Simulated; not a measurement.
# As4S2 at 6 levels of theory: results, times and hardware

As4S2 has 6 atoms, and is taken here with a charge of +1 and with spin multiplicity 2. A run at the MP2/def2-TZVP level (266 basis functions) needed 30 s, on 4 threads of an Arm Neoverse V1, building on an earlier run.

Neighbour distances: As–As 2.44 to 2.56 Å, As–S 2.22 to 2.26 Å. Single points, run with an electronic-structure code. Settings: def2-TZVP (266 functions); unrestricted; no search from other starts; started from an earlier run. Hardware for each run: 4 threads of an Arm Neoverse V1.

| Method | Energy (hartree) | Correlation energy (hartree) | Wall time | Notes |
| --- | --- | --- | --- | --- |
| LDA | −9723.92700 | – | 5.5 s |  |
| PBE-D4 | −9738.11843 | – | 12 s | also forces |
| r²SCAN-D4 | −9739.67003 | – | 29 s |  |
| BHLYP-D4 | −9739.68069 | – | 42 s |  |
| PBE0-D4 | −9738.40361 | – | 42 s |  |
| MP2 | −9733.03048 | −1.32538 | 30 s | 46 frozen orbitals |

No ratio to PBE-D4 is drawn for the higher levels, since the runs differ in settings. ⟨S²⟩ of the unrestricted determinant reaches 1.45, against 0.75 for a pure spin state.

The MP2 run was launched with `dft run in.yaml --threads 4 --pin off --events-out ev --progress --plain --max-ram 4787MiB`.

Times are wall-clock times, each measured once on a host shared with other jobs, which makes it rough. The program was a development build of December 2026, and later builds may differ in speed. Results belong to these settings; their convergence is not shown here.
